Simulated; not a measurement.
# How long does CCSD(T) take for SrS2?

SrS2 has 3 atoms, and is taken here with a charge of −1 and with spin multiplicity 4, which need not be its ground state. A run at the CCSD(T)/def2-TZVPPD level (142 basis functions) took 16 s, on 4 threads of an Arm Neoverse V2, building on an earlier run. Every run below took under a minute.

Neighbour distances: Sr–S 2.84 Å. Single points, run with an electronic-structure code. Settings: unrestricted; core potential; started from an earlier run. Each one ran with 4 threads of an Arm Neoverse V2.

| Method | Basis | Energy (hartree) | Correlation energy (hartree) | Wall time | Notes |
| --- | --- | --- | --- | --- | --- |
| BLYP-D4 | def2-TZVPD (125 functions) | −827.14203 | – | 9.0 s | no search from other starts |
| PBE-D4 | def2-TZVPD (125 functions) | −826.82701 | – | 4.2 s | no search from other starts |
| r²SCAN-D4 | def2-TZVPD (125 functions) | −827.13004 | – | 9.5 s | no search from other starts |
| PBE0-D4 | def2-TZVPD (125 functions) | −826.88756 | – | 14 s |  |
| r²SCAN0-D4 | def2-TZVPD (125 functions) | −827.10592 | – | 11 s | no search from other starts |
| ωB97X-V | def2-TZVPD (125 functions) | −827.02919 | – | 18 s | no search from other starts |
| B2PLYP | def2-TZVPD (125 functions) | −826.84058 | – | 5.5 s | 10 frozen orbitals; no search from other starts |
| MP2 | def2-TZVPD (125 functions) | −825.98745 | −0.44663 | 1.2 s | 10 frozen orbitals; no search from other starts |
| RPA@PBE | def2-TZVPD (125 functions) | −826.28810 | −0.78449 | 4.4 s | 10 frozen orbitals; no search from other starts |
| CCSD(T) | def2-TZVPPD (142 functions) | −826.10920 | −0.56771 | 16 s | 10 frozen orbitals; no search from other starts |

No ratio to PBE-D4/def2-TZVPD is drawn for the higher levels, because of different settings or a start from an earlier run. The highest filled level lies above zero in at least one run, where the extra charge is then held only by the finite basis.

The CCSD(T)/def2-TZVPPD run was launched with `dft run in.yaml --threads 4 --pin off --events-out ev --progress --plain --max-ram 3916MiB`.

Each time is the wall time of a single run on a host shared with other jobs, which makes it rough. The times of the program are those of a development build of December 2026. Unless noted, its times include a search for a lower state from other starts. Results belong to these settings; their convergence is not shown here.
